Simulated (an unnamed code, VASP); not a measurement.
# The cost of calculations on CaB2C2

The system is a crystal of composition CaB2C2. A relaxation of cell and atoms at the r²SCAN+rVV10 level (10 atoms, 6×6×6 k mesh) finished in 71 min in VASP, with 1 MPI rank on an Intel Xeon.

Starting cell: 10 atoms, space group I4_1/amd, edges of 5.732 Å, angles of 126°, 126° and 79.9°, 11.90 Å³ per atom. Relaxation of cell and atoms, computed with VASP 6.6.1. Settings: plane waves to 660 eV with PAW (B, C, Ca_sv); a 6×6×6 k mesh; no spin polarisation. r²SCAN+rVV10 took 71 min with 1 MPI rank on an Intel Xeon. Result: relaxed volume 12.11 Å³/atom, no gap.

The time of r²SCAN+rVV10 includes a first relaxation with PBE, which took 13 min.

Starting cell: 10 atoms, space group I4_1/amd, edges of 5.663 Å, angles of 129.3°, 129.3° and 74.5°, 10.59 Å³ per atom. Relaxation of cell and atoms, computed with the unnamed code. Settings: plane waves to 420 eV with PAW; a 6×6×6 k mesh; no spin polarisation; PBEsol. Result: relaxed volume 11.90 Å³/atom, no gap.

Each step of the r²SCAN+rVV10 run was launched with `mpirun -np 1 vasp_std > vasp.out`.

Times are wall-clock times, each measured once on a host shared with other jobs, which makes it rough. The unnamed code was a development build of December 2026. Results belong to these settings; their convergence is not shown here.
